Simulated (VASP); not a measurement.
# CaIn2Se4: results and run times by method

The system is a crystal of composition CaIn2Se4. A run at the r²SCAN level (14 atoms, 4×4×4 k mesh) finished in 22 min in VASP, with 1 MPI rank on an AMD EPYC (Zen 5).

Cell: 14 atoms, space group Fd-3m, edges of 8.029 Å, angles of 60°, 26.15 Å³ per atom. Single point with forces and stress, computed with VASP 6.6.1. Settings: plane waves to 550 eV with PAW (Ca_sv, In_d, Se); a 4×4×4 k mesh; no spin polarisation. r²SCAN took 22 min with 1 MPI rank on an AMD EPYC (Zen 5). Result: gap 1.69 eV, pressure 8.3 GPa, largest force 1.944 eV/Å.

The forces show that the atoms are well away from equilibrium. The time of r²SCAN includes a first step with PBE, which took 5.2 min.

Another cell: 14 atoms, space group Fd-3m, edges of 7.961 Å, angles of 60°, 25.48 Å³ per atom. Single point with forces and stress, computed with VASP 6.6.1. Settings: plane waves to 500 eV with PAW (Ca_sv, In_d, Se); a 4×4×4 k mesh; no spin polarisation. PBE took 6.1 min with 1 MPI rank on an AMD EPYC (Zen 3). Result: gap 1.27 eV, pressure 11.9 GPa, largest force 2.165 eV/Å.

The forces show that the atoms are well away from equilibrium.

Each step of the r²SCAN run was launched with `mpirun -np 1 vasp_std > vasp.out`.

Each time is the wall time of a single run on a host shared with other jobs, which makes it rough. Gaps are read on the k mesh, which can miss the band edges. Results belong to these settings; their convergence is not shown here.
